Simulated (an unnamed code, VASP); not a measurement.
What PBE and r²SCAN cost for Rb3Li2LaSi2

The system is a crystal of composition Rb3Li2LaSi2. A run at the r²SCAN level (8 atoms, 6×6×4 k mesh) needed 31 min in VASP, with 1 MPI rank on an Intel Xeon.

Starting cell: 8 atoms, space group P4mm, edges of 6.654, 6.654 and 8.106 Å, angles of 90°, 44.87 Å³ per atom. Relaxation of cell and atoms, run with the unnamed code. Settings: plane waves to 420 eV with PAW; a 4×4×2 k mesh; no spin polarisation; PBE. Result: relaxed volume 43.80 Å³/atom, no gap.

Another cell: 8 atoms, space group P4mm, edges of 6.509, 6.509 and 8.179 Å, angles of 90°, 43.32 Å³ per atom. Single point with forces and stress, computed with VASP 6.6.1. Settings: plane waves to 520 eV with PAW (La, Li_sv, Rb_sv, Si); a 6×6×4 k mesh; no spin polarisation. r²SCAN took 31 min with 1 MPI rank on an Intel Xeon. Result: no gap, largest force 0.167 eV/Å.

The time of r²SCAN includes a first step with PBE, which took 7.3 min.

Each step of the r²SCAN run was launched with:
    mpirun -np 1 vasp_std > vasp.out

Times are wall-clock times, each measured once on a host shared with other jobs, which makes it rough. The results hold for the settings shown, and need not be converged.
